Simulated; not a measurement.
# The cost of calculations on Sr4Yb

The system is a crystal of composition Sr4Yb. A run at the r²SCAN level (5 atoms, 4×4×8 k mesh) took 2.5 min, on 1 thread of an Intel Xeon at 2.5 GHz (Skylake/Cascade Lake). Every run below took under five minutes.

Starting cell: 5 atoms, space group P-4, edges of 7.963, 7.963 and 3.990 Å, angles of 90°, 50.61 Å³ per atom. Relaxation of cell and atoms, run with an electronic-structure code. Settings: plane waves to 420 eV with PAW; a 4×4×8 k mesh; no spin polarisation. PBE took 3.9 min on 1 thread of an Intel Xeon at 2.5 GHz (Skylake/Cascade Lake). Result: relaxed volume 52.45 Å³/atom, no gap.

Another cell: 5 atoms, space group P-4, edges of 8.087, 8.087 and 4.010 Å, angles of 90°, 52.45 Å³ per atom. Single point with forces and stress, computed with an electronic-structure code. Settings: plane waves to 500 eV with PAW; a 4×4×8 k mesh; no spin polarisation. r²SCAN took 2.5 min on 1 thread of an Intel Xeon at 2.5 GHz (Skylake/Cascade Lake). Result: no gap, pressure 0.0 GPa, largest force 0.057 eV/Å.

The r²SCAN run was launched with `dft run input.yaml --threads 1 --pin off --max-ram 2560MiB --backend cpu --events-out ev --progress --plain --runs-dir out`.

Times are wall-clock times, each measured once on a host shared with other jobs, which makes it rough. The times of the program are those of a development build of December 2026. The results hold for the settings shown, and need not be converged.
